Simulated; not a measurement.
What r²SCAN and CCSD(T) cost for C4H5F3S

C4H5F3S (SMILES CC(=S)CC(F)(F)F) has 13 atoms, and is taken here as neutral and with spin multiplicity 1. A run at the CCSD(T)/def2-SVP level (141 basis functions) finished in 36 s, on 4 threads of an Arm Neoverse V1.

Neighbour distances: C–S 1.63 Å, C–F 1.34 to 1.35 Å, C–C 1.50 to 1.51 Å, C–H 1.10 to 1.11 Å. Single points, run with an electronic-structure code. Each one ran with 4 threads of an Arm Neoverse V1.

Method   Basis                       Energy (hartree)  Correlation energy (hartree)  Wall time  Notes
MP2      def2-TZVPP (329 functions)  −852.00144        −1.57202                      11 s       12 frozen orbitals
CCSD(T)  def2-SVP (141 functions)    −851.05647        −1.31010                      36 s       12 frozen orbitals

No cost ratio is given, since the runs differ in settings.

Another geometry was used too. Neighbour distances: C–S 1.62 Å, C–F 1.34 Å, C–C 1.48 to 1.52 Å, C–H 1.09 to 1.10 Å. Single point, run with an electronic-structure code. Settings: def2-SVP (141 functions); no search from other starts. r²SCAN-D4 took 1.9 s on 4 threads of an Arm Neoverse V1. Result: energy −852.44665 hartree.

The CCSD(T)/def2-SVP run was launched with:
    dft run input.yaml --threads 4 --pin off --max-ram 7830MiB --events-out events.jsonl --progress --plain --runs-dir runs

Each time is the wall time of a single run on a host shared with other jobs, which makes it rough. The program was a development build of December 2026, and later builds may differ in speed. Unless noted, its times include a search for a lower state from other starts. The results hold for the settings shown, and need not be converged.
